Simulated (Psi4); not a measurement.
# What PBE and MP2 cost for C5H10O

C5H10O (SMILES C1CCOCC1) has 16 atoms, and is taken here as neutral and with spin multiplicity 3, which need not be its ground state. A run at the MP2/6-31G* level (104 basis functions) finished in 22 s in Psi4, on 1 thread of an Intel Xeon Platinum 8259CL (Cascade Lake).

Neighbour distances: C–O 1.41 Å, C–C 1.52 Å, C–H 1.09 to 1.10 Å. Single points, computed with Psi4 1.11. Settings: 6-31G* (104 functions); unrestricted.

| Method | Energy (hartree) | Correlation energy (hartree) | Dipole (D) | Wall time | Hardware | Notes |
| --- | --- | --- | --- | --- | --- | --- |
| PBE | −271.12855 | – | 0.28 | 2.5 min | 1 thread, Intel Xeon Platinum 8259CL (Cascade Lake) | also forces |
| M06-L | −271.42492 | – | 0.50 | 5.2 min | 1 thread, Intel Xeon Platinum 8259CL (Cascade Lake) |  |
| r²SCAN | −271.30777 | – | 0.38 | 2.6 min | 1 thread, Intel Xeon 6975P-C (Granite Rapids) | also forces |
| HF | −269.68671 | – | 0.29 | 22 s | 1 thread, Intel Xeon Platinum 8259CL (Cascade Lake) | also forces |
| B3LYP | −271.47057 | – | 0.38 | 2.6 min | 1 thread, Intel Xeon Platinum 8259CL (Cascade Lake) |  |
| HSE06 | −271.17255 | – | 0.24 | 2.7 min | 1 thread, Intel Xeon Platinum 8559C (Emerald Rapids) | also forces |
| ωB97X-V | −271.37250 | – | 0.56 | 21 min | 1 thread, Intel Xeon Platinum 8259CL (Cascade Lake) |  |
| B2PLYP | −271.13168 | – | – | 2.4 min | 1 thread, Intel Xeon Platinum 8259CL (Cascade Lake) | 6 frozen orbitals; density fitting for correlation |
| MP2 | −270.50229 | −0.81558 | – | 22 s | 1 thread, Intel Xeon Platinum 8259CL (Cascade Lake) | 6 frozen orbitals |

No ratio to PBE is drawn for the higher levels, since the runs differ in hardware or settings.

The MP2 run was launched with `python calc.py`.

Each time is the wall time of a single run on a shared host, where other jobs can slow it. The results hold for the settings shown, and need not be converged.
